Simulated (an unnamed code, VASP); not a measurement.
# How long does HSE06 take for ZnCl2?

The system is a crystal of composition ZnCl2. A run at the HSE06 level (3 atoms, 6×6×4 k mesh) took 63 s in the unnamed code, on 2 threads of an Arm Neoverse V2.

Cell: 3 atoms, space group P-3m1, edges of 3.535, 3.535 and 5.805 Å, angles of 90°, 90° and 120°, 20.94 Å³ per atom. Single points with forces and stress, run with the unnamed code. Settings: no spin polarisation.

| Method | Basis | k mesh | Gap (eV) | Pressure (GPa) | Largest force (eV/Å) | Wall time | Hardware | Notes |
| --- | --- | --- | --- | --- | --- | --- | --- | --- |
| PBE | PAW, 420 eV | 6×6×4 | 4.31 | 3.0 | 0.124 | 0.74 s | 4 threads, Arm Neoverse V1 | also fields on a grid |
| r²SCAN | PAW, 500 eV | 12×12×4 | 5.03 | 0.9 | 0.013 | 6.7 s | 2 threads, Arm Neoverse V2 | also bands on a path and fields on a grid |
| HF | PAW, 420 eV | 6×6×4 | 13.74 | 7.0 | 0.310 | 72 s | 2 threads, Arm Neoverse V2 | also bands on a path and fields on a grid |
| HSE06 | PAW, 420 eV | 6×6×4 | 5.86 | 1.8 | 0.025 | 63 s | 2 threads, Arm Neoverse V2 | also bands on a path |
| PBE0 | PAW, 420 eV | 6×6×4 | 6.58 | 1.7 | 0.036 | 61 s | 2 threads, Arm Neoverse V2 | also bands on a path |

No ratio to PBE is drawn for r²SCAN, HSE06 or PBE0, since the runs differ in hardware and settings. The gap is 1.55 eV wider with HSE06 than with PBE.

The cell is the same as above. Single points with forces and stress, run with VASP 6.6.1. Settings: plane waves to 520 eV with PAW (Cl, Zn); no spin polarisation.

| Method | k mesh | Gap (eV) | Pressure (GPa) | Largest force (eV/Å) | Notes |
| --- | --- | --- | --- | --- | --- |
| PBE | 6×6×4 | 4.31 | 3.1 | 0.141 | also fields on a grid |
| r²SCAN | 12×12×4 | 5.03 | 1.0 | 0.002 | also fields on a grid |
| HSE06 | 6×6×2 | 5.86 | 1.8 | 0.008 |  |

Starting cell: 3 atoms, space group P-3m1, edges of 3.556, 3.556 and 5.838 Å, angles of 90°, 90° and 120°, 21.31 Å³ per atom. Relaxations of cell and atoms, computed with the unnamed code. Settings: a 12×12×4 k mesh; no spin polarisation. Each one ran with 2 threads of an Arm Neoverse V2.

| Method | Basis | Relaxed volume (Å³/atom) | Gap (eV) | Wall time |
| --- | --- | --- | --- | --- |
| PBE-D4 | PAW, 420 eV | 21.45 | 4.21 | 7.4 s |
| r²SCAN+rVV10 | PAW, 500 eV | 20.94 | 4.97 | 28 s |

No ratio is drawn from the two times, since the runs differ in settings.

The HSE06 (unnamed code) run was launched with `dft run input.yaml --threads 2 --pin off --max-ram 2211MiB --backend cpu --events-out ev --progress --plain --runs-dir out`.

Each time is the wall time of a single run on a host shared with other jobs, which makes it rough. The unnamed code was a development build of December 2026, and later builds may differ in speed. Gaps are read on the k mesh, which can miss the band edges. The results hold for the settings shown, and need not be converged.
